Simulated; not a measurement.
# Timings for C3H8AlN: LDA, CCSD(T) and more

C3H8AlN (SMILES C[C]1(C)[NH][AlH]1) has 13 atoms, and is taken here as neutral and with spin multiplicity 1. A run at the CCSD(T)/def2-TZVPP level (278 basis functions) took 1.8 min, on 4 threads of an Intel Xeon Platinum 8488C (Sapphire Rapids). Every run below took under five minutes.

Neighbour distances include: Al–N 1.72 Å, Al–C 1.94 Å, C–N 1.50 Å, C–C 1.51 Å. Single points, computed with an electronic-structure code. Hardware for each run: 4 threads of an Intel Xeon Platinum 8488C (Sapphire Rapids).

| Method | Basis | Energy (hartree) | Correlation energy (hartree) | HOMO–LUMO gap (eV) | Dipole (D) | Wall time | Notes |
| --- | --- | --- | --- | --- | --- | --- | --- |
| LDA | def2-TZVPP (278 functions) | −413.72449 | – | 3.59 | – | 1.6 s |  |
| BLYP-D4 | def2-TZVPP (278 functions) | −416.28567 | – | 3.72 | – | 2.1 s |  |
| B97M-V | def2-TZVPP (278 functions) | −416.28747 | – | 4.09 | – | 7.0 s |  |
| r²SCAN-D4 | def2-TZVPP (278 functions) | −416.21709 | – | 4.18 | 0.60 | 3.8 s | also forces |
| HSE06-D4 | def2-TZVPP (278 functions) | −416.01200 | – | 4.75 | – | 5.5 s |  |
| LC-ωPBE | def2-TZVPP (278 functions) | −416.15282 | – | 10.04 | – | 4.5 s |  |
| PBE0-D4 | def2-TZVPP (278 functions) | −416.02888 | – | 5.51 | – | 4.4 s |  |
| PBE-QIDH | def2-TZVPP (278 functions) | −415.90760 | – | – | – | 8.0 s | 9 frozen orbitals |
| MP2 | def2-QZVPP (538 functions) | −415.53018 | −0.86635 | – | – | 35 s | 9 frozen orbitals |
| RPA@PBE | def2-TZVPP (278 functions) | −415.95163 | −1.35801 | – | – | 8.5 s | 9 frozen orbitals |
| CCSD(T) | def2-TZVPP (278 functions) | −415.53992 | −0.89161 | – | – | 1.8 min | 9 frozen orbitals |

At the same numerical settings on the same kind of machine, PBE-QIDH/def2-TZVPP took about 4.9 times as long as LDA/def2-TZVPP, RPA@PBE/def2-TZVPP about 5.2 times and CCSD(T)/def2-TZVPP about 66 times. No ratio to LDA/def2-TZVPP is drawn for r²SCAN-D4/def2-TZVPP or MP2/def2-QZVPP, since the runs differ in settings.

The CCSD(T)/def2-TZVPP run was launched with `dft run in.yaml --threads 4 --pin off --events-out ev --progress --plain --max-ram 10444MiB`.

Each time is the wall time of a single run on a shared host, where other jobs can slow it. The times of the program are those of a development build of December 2026. Unless noted, its times include a search for a lower state from other starts. The results hold for the settings shown, and need not be converged.
